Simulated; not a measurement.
# The cost of calculations on Be3P2

The system is a crystal of composition Be3P2. A run at the r²SCAN level (5 atoms, 12×12×12 k mesh) took 3.4 min, on 1 thread of an Arm Neoverse V1. Every run below took under five minutes.

Cell: 5 atoms, space group R32, edges of 3.959 Å, angles of 89.9°, 12.41 Å³ per atom. Single points with forces, stress, bands on a path, DOS, Bader charges and populations, run with an electronic-structure code. Settings: a 12×12×12 k mesh; no spin polarisation. Hardware for each run: 1 thread of an Arm Neoverse V1.

| Method | Basis | Gap (eV) | Pressure (GPa) | Largest force (eV/Å) | Wall time | Notes |
| --- | --- | --- | --- | --- | --- | --- |
| LDA | PAW, 420 eV | none | −4.5 | 0.067 | 2.3 min |  |
| PBE | PAW, 420 eV | none | 0.0 | 0.001 | 2.5 min |  |
| r²SCAN | PAW, 500 eV | none | 0.5 | 0.121 | 3.4 min | also fields on a grid |

No ratio to PBE is drawn for r²SCAN, since the runs differ in settings.

The r²SCAN run was launched with `dft run input.yaml --threads 1 --pin off --max-ram 2560MiB --backend cpu --events-out ev --progress --plain --runs-dir out`.

Each time is the wall time of a single run on a shared host, where other jobs can slow it. The times of the program are those of a development build of December 2026. Results belong to these settings; their convergence is not shown here.
